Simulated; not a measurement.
# ZnH2Te at 6 levels of theory: results, times and hardware

ZnH2Te has 4 atoms, and is taken here as neutral and with spin multiplicity 1. A run at the CCSD(T)/def2-TZVPP level (142 basis functions) finished in 11 s, on 2 threads of an Intel Xeon 6975P-C (Granite Rapids). Every run below took under a minute.

Neighbour distances: Zn–Te 2.49 Å, Te–H 1.66 Å, Zn–H 1.54 Å. Single points, run with an electronic-structure code. Settings: def2-TZVPP (142 functions); core potential. Each one ran with 2 threads of an Intel Xeon 6975P-C (Granite Rapids).

| Method | Energy (hartree) | Correlation energy (hartree) | HOMO–LUMO gap (eV) | Wall time | Notes |
| --- | --- | --- | --- | --- | --- |
| PBE-D4 | −2048.36396 | – | – | 0.95 s |  |
| r²SCAN-D4 | −2048.72987 | – | – | 2.4 s |  |
| B3LYP-D4 | −2048.78885 | – | – | 2.2 s |  |
| PBE0-D4 | −2048.40192 | – | 5.45 | 2.0 s |  |
| ωB97M-V | −2048.50601 | – | – | 6.0 s |  |
| CCSD(T) | −2046.93145 | −0.94214 | – | 11 s | 13 frozen orbitals |

On like hardware and at like settings, ωB97M-V took about 2.5 times as long as r²SCAN-D4, and CCSD(T) about 4.4 times.

The CCSD(T) run was launched with `dft run in.yaml --threads 2 --pin off --events-out ev --progress --plain --max-ram 4352MiB`.

Times are wall-clock times, each measured once on a shared host, where other jobs can slow it. The program was a development build of December 2026, and later builds may differ in speed. Unless noted, its times include a search for a lower state from other starts. Results belong to these settings; their convergence is not shown here.
